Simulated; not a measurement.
# What PBE and PBE0 cost for AlNH4OClF

AlNH4OClF has 9 atoms, and is taken here as neutral and with spin multiplicity 1. A geometry optimisation at the PBE0/def2-SVP level (98 basis functions) finished in 45 s, on 2 threads of an Arm Neoverse V1.

Neighbour distances at the start include: Al–Cl 2.09 Å, Al–F 1.65 Å, Al–O 1.75 Å, O–H 0.96 Å. No bond of normal length joins AlHOClF and NH3, which come within 2.22 Å. Geometry optimisation, computed with an electronic-structure code. Settings: def2-SVP (98 functions). PBE0 took 45 s on 2 threads of an Arm Neoverse V1. Result: energy −934.20657 hartree, dipole 5.11 D.

Neighbour distances at the start include: Al–Cl 2.10 Å, Al–F 1.69 Å, Al–O 1.70 Å, O–H 0.97 Å. No bond of normal length joins AlHOClF and NH3, which come within 2.13 Å. Geometry optimisation, run with an electronic-structure code. Settings: def2-mTZVP (118 functions). PBE-D4 took 24 s on 4 threads of an Arm Neoverse V1. Result: energy −934.65037 hartree, dipole 5.33 D.

The PBE0/def2-SVP run was launched with `dft run input.yaml --threads 2 --pin off --max-ram 3072MiB --backend cpu --events-out ev --progress --plain --runs-dir out`.

Times are wall-clock times, each measured once on a shared host, where other jobs can slow it. The program was a development build of December 2026, and later builds may differ in speed. Unless noted, its times include a search for a lower state from other starts. Results belong to these settings; their convergence is not shown here.
